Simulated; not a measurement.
# How long does CCSD(T) take for C6H4OS?

C6H4OS (SMILES C#CC1=CSCC1=O) has 12 atoms, and is taken here as neutral and with spin multiplicity 1. A run at the CCSD(T)/def2-SVP level (136 basis functions) finished in 6.3 s, on 4 threads of an Intel Xeon 6975P-C (Granite Rapids). Every run below took under ten seconds.

Neighbour distances: C–S 1.74 to 1.83 Å, C–O 1.22 Å, C–C 1.23 to 1.55 Å, C–H 1.08 to 1.11 Å. Single points, computed with an electronic-structure code. Each run used 4 threads of an Intel Xeon 6975P-C (Granite Rapids).
- MP2 (def2-TZVPP, 315 functions; 12 frozen orbitals): 5.1 s; energy −703.29616 hartree, correlation energy −1.32729 hartree
- CCSD(T) (def2-SVP, 136 functions; 12 frozen orbitals): 6.3 s; energy −702.65064 hartree, correlation energy −1.16898 hartree

No cost ratio is given, since the runs differ in settings.

Another geometry was used too. Neighbour distances: C–S 1.72 to 1.81 Å, C–O 1.21 Å, C–C 1.20 to 1.53 Å, C–H 1.05 to 1.09 Å. Single point, run with an electronic-structure code. Settings: def2-SVP (136 functions); no search from other starts. r²SCAN-D4 took 0.86 s on 4 threads of an Intel Xeon 6975P-C (Granite Rapids). Result: energy −703.82879 hartree.

The CCSD(T)/def2-SVP run was launched with `dft run input.yaml --threads 4 --pin off --max-ram 7830MiB --events-out events.jsonl --progress --plain --runs-dir runs`.

Each time is the wall time of a single run on a shared host, where other jobs can slow it. The program was a development build of December 2026, and later builds may differ in speed. Unless noted, its times include a search for a lower state from other starts. Results belong to these settings; their convergence is not shown here.
